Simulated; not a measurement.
# KMg14SbO16: results and run times by method

The system is a periodic cell of composition KMg14SbO16. A run at the r²SCAN level (32 atoms, 8×4×4 k mesh) took 2.6 min, on 4 threads of an Arm Neoverse N1. Every run below took under five minutes.

Cell: 32 atoms, space group Pmmm, edges of 4.453, 8.729 and 8.825 Å, angles of 90°, 10.72 Å³ per atom. Single point with forces, stress, populations and fields on a grid, computed with an electronic-structure code. Settings: plane waves to 420 eV with PAW; an 8×4×4 k mesh; no spin polarisation. PBE took 2.0 min on 4 threads of an Arm Neoverse N1. Result: gap 0.63 eV, pressure −0.2 GPa, largest force 0.125 eV/Å.

Another cell: 32 atoms, space group Pmmm, edges of 4.311, 8.450 and 8.543 Å, angles of 90°, 9.72 Å³ per atom. Single point with forces and stress, run with an electronic-structure code. Settings: plane waves to 500 eV with PAW; an 8×4×4 k mesh; no spin polarisation. r²SCAN took 2.6 min on 4 threads of an Arm Neoverse N1. Result: gap 0.96 eV, pressure 11.0 GPa, largest force 0.564 eV/Å.

The forces show that the atoms are well away from equilibrium.

The r²SCAN run was launched with `dft run input.yaml --threads 4 --pin off --max-ram 7168MiB --backend cpu --events-out ev --progress --plain --runs-dir out`.

Times are wall-clock times, each measured once on a shared host, where other jobs can slow it. The times of the program are those of a development build of December 2026. Gaps are read on the k mesh, which can miss the band edges. Results belong to these settings; their convergence is not shown here.
